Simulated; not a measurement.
# The cost of calculations on CMgSeZn

CMgSeZn has 4 atoms, and is taken here as neutral and with spin multiplicity 3, which need not be its ground state. A run at the r²SCAN-D4/def2-SVP level (95 basis functions) finished in 5.1 s, on 2 threads of an Arm Neoverse V2. Every run below took under a minute.

Neighbour distances include: Zn–Se 2.56 Å, Mg–Se 2.46 Å, Mg–Zn 2.90 Å, Zn–C 2.01 Å. Single points, run with an electronic-structure code. Settings: unrestricted. Hardware for each run: 2 threads of an Arm Neoverse V2.
- r²SCAN-D4 (def2-SVP, 95 functions; no search from other starts): 5.1 s; energy −4418.30792 hartree
- HF (STO-3G, 50 functions): 23 s; energy −4365.49914 hartree

No ratio is drawn from the two times, since the runs differ in settings. ⟨S²⟩ of the unrestricted determinant reaches 3.89, against 2.00 for a pure spin state.

The r²SCAN-D4/def2-SVP run was launched with `dft run input.yaml --threads 2 --pin off --max-ram 4350MiB --events-out events.jsonl --progress --plain --runs-dir runs`.

Times are wall-clock times, each measured once on a shared host, where other jobs can slow it. The times of the program are those of a development build of December 2026. Unless noted, its times include a search for a lower state from other starts. The results hold for the settings shown, and need not be converged.
